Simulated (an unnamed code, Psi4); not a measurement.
# C2H3Cl2Si: results and run times by method

C2H3Cl2Si has 8 atoms, and is taken here with a charge of −1 and with spin multiplicity 1. A run at the PBE0-DH/cc-pVTZ-DK level (204 basis functions) took 11 s in the unnamed code, on 4 threads of an Arm Neoverse V2.

Neighbour distances include: Si–Cl 2.09 Å, Si–C 1.86 Å, C–C 1.31 Å, Si–H 1.48 Å. Single point, run with Psi4 1.11. Settings: def2-SVPD (142 functions); density fitting; B3LYP. Result: energy −1287.57857 hartree, HOMO–LUMO gap 2.62 eV.

The highest filled level lies above zero in at least one run, where the extra charge is then held only by the finite basis.

Another geometry was used too. Neighbour distances include: Si–Cl 2.05 Å, Si–C 1.85 Å, C–C 1.30 Å, Si–H 1.47 Å. Single point with forces, computed with the unnamed code. Settings: cc-pVTZ-DK (204 functions). PBE0-DH (17 frozen orbitals) took 11 s on 4 threads of an Arm Neoverse V2. Result: energy −1290.91341 hartree.

The PBE0-DH/cc-pVTZ-DK run was launched with `dft run in.yaml --threads 4 --pin off --events-out ev --progress --plain --max-ram 10444MiB`.

Each time is the wall time of a single run on a shared host, where other jobs can slow it. The unnamed code was a development build of December 2026, and later builds may differ in speed. Unless noted, its times include a search for a lower state from other starts. The results hold for the settings shown, and need not be converged.
